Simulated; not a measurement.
# C7H7FO at 2 levels of theory: results, times and hardware

C7H7FO (SMILES O=CC1=CCC(F)C=C1) has 16 atoms, and is taken here as neutral and with spin multiplicity 1. A run at the r²SCAN-D4/def2-SVP level (161 basis functions) finished in 5.1 s, on 2 threads of an Arm Neoverse V2. Every run below took under ten seconds.

Neighbour distances: C–F 1.40 Å, C–O 1.20 Å, C–C 1.33 to 1.53 Å, C–H 1.08 to 1.11 Å. Single points, run with an electronic-structure code. Each run used 2 threads of an Arm Neoverse V2.

| Method | Basis | Energy (hartree) | HOMO–LUMO gap (eV) | Wall time | Notes |
| --- | --- | --- | --- | --- | --- |
| r²SCAN-D4 | def2-SVP (161 functions) | −445.41211 | 3.37 | 5.1 s | no search from other starts |
| HF | STO-3G (52 functions) | −437.71741 | – | 0.42 s |  |

No ratio is drawn from the two times, since the runs differ in settings.

The r²SCAN-D4/def2-SVP run was launched with `dft run input.yaml --threads 2 --pin off --max-ram 5220MiB --events-out events.jsonl --progress --plain --runs-dir runs`.

Each time is the wall time of a single run on a shared host, where other jobs can slow it. The program was a development build of December 2026, and later builds may differ in speed. Unless noted, its times include a search for a lower state from other starts. Results belong to these settings; their convergence is not shown here.
